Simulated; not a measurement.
# Timings for NbCl3F2: BLYP, CCSD(T) and more

NbCl3F2 (SMILES [F][Nb]([F])([Cl])([Cl])[Cl]) has 6 atoms, and is taken here as neutral and with spin multiplicity 1. A run at the CCSD(T)/def2-TZVPP level (244 basis functions) needed 6.8 min, on 4 threads of an Arm Neoverse V1. Every run below took under ten minutes.

Neighbour distances: Nb–Cl 2.25 to 2.31 Å, Nb–F 1.84 Å. Single points, run with an electronic-structure code. Settings: core potential. Each run used 4 threads of an Arm Neoverse V1.

| Method | Basis | Energy (hartree) | Correlation energy (hartree) | HOMO–LUMO gap (eV) | Dipole (D) | Wall time | Notes |
| --- | --- | --- | --- | --- | --- | --- | --- |
| BLYP-D4 | def2-TZVPP (244 functions) | −1637.69699 | – | 3.28 | – | 3.2 s |  |
| revPBE-D4 | def2-TZVPP (244 functions) | −1637.46260 | – | 3.34 | – | 2.9 s |  |
| B97M-V | def2-TZVPP (244 functions) | −1637.30113 | – | 3.79 | – | 12 s |  |
| r²SCAN-D4 | def2-TZVPP (244 functions) | −1637.58965 | – | 3.66 | 0.78 | 8.0 s | also forces |
| HSE06-D4 | def2-TZVPP (244 functions) | −1637.02523 | – | 4.50 | – | 5.5 s |  |
| PBE0-D4 | def2-TZVPP (244 functions) | −1637.05684 | – | 5.27 | – | 5.0 s |  |
| ωB97X-V | def2-TZVPP (244 functions) | −1637.38762 | – | 9.58 | – | 12 s |  |
| PBE-QIDH | def2-TZVPP (244 functions) | −1636.71389 | – | – | – | 9.0 s | 17 frozen orbitals |
| MP2 | def2-QZVPP (405 functions) | −1635.89482 | −1.69077 | – | – | 18 s | 17 frozen orbitals |
| RPA@PBE | def2-TZVPP (244 functions) | −1636.37197 | −2.33753 | – | – | 7.5 s | 17 frozen orbitals |
| CCSD(T) | def2-TZVPP (244 functions) | −1635.77525 | −1.62467 | – | – | 6.8 min | 17 frozen orbitals |

At the same numerical settings on the same kind of machine, PBE-QIDH/def2-TZVPP took about 2.9 times as long as BLYP-D4/def2-TZVPP, RPA@PBE/def2-TZVPP about 2.4 times and CCSD(T)/def2-TZVPP about 130 times. No ratio to BLYP-D4/def2-TZVPP is drawn for r²SCAN-D4/def2-TZVPP or MP2/def2-QZVPP, since the runs differ in settings.

The CCSD(T)/def2-TZVPP run was launched with `dft run in.yaml --threads 4 --pin off --events-out ev --progress --plain --max-ram 10444MiB`.

Each time is the wall time of a single run on a shared host, where other jobs can slow it. The times of the program are those of a development build of December 2026. Unless noted, its times include a search for a lower state from other starts. The results hold for the settings shown, and need not be converged.
